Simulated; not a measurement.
# The cost of calculations on CH4GeSe

CH4GeSe (SMILES [CH3][GeH]=[Se]) has 7 atoms, and is taken here as neutral and with spin multiplicity 1. A run at the CCSD(T)/def2-TZVP level (151 basis functions) finished in 35 s, on 2 threads of an Intel Xeon at 2.7 GHz.

Neighbour distances: Ge–Se 2.16 Å, Ge–C 1.95 Å, Ge–H 1.54 Å, C–H 1.09 to 1.10 Å. Single points, run with an electronic-structure code. Each run used 2 threads of an Intel Xeon at 2.7 GHz.

| Method | Basis | Energy (hartree) | Correlation energy (hartree) | HOMO–LUMO gap (eV) | Dipole (D) | Wall time | Notes |
| --- | --- | --- | --- | --- | --- | --- | --- |
| PBE0 | def2-TZVPD (184 functions) | −4518.50783 | – | 4.05 | 3.76 | 6.0 s | also forces |
| CCSD(T) | def2-TZVP (151 functions) | −4516.17015 | −0.72831 | – | – | 35 s | 19 frozen orbitals |

No cost ratio is given, since the runs differ in settings.

Another geometry was used too. Neighbour distances: Ge–Se 2.16 Å, Ge–C 2.00 Å, Ge–H 1.56 Å, C–H 1.09 Å. Single point, run with an electronic-structure code. Settings: def2-SVP (98 functions); no search from other starts. r²SCAN-D4 took 1.5 s on 2 threads of an Intel Xeon at 2.7 GHz. Result: energy −4518.46603 hartree.

The CCSD(T)/def2-TZVP run was launched with `dft run input.yaml --threads 2 --pin off --max-ram 4350MiB --events-out events.jsonl --progress --plain --runs-dir runs`.

Times are wall-clock times, each measured once on a host shared with other jobs, which makes it rough. The times of the program are those of a development build of December 2026. Unless noted, its times include a search for a lower state from other starts. Results belong to these settings; their convergence is not shown here.
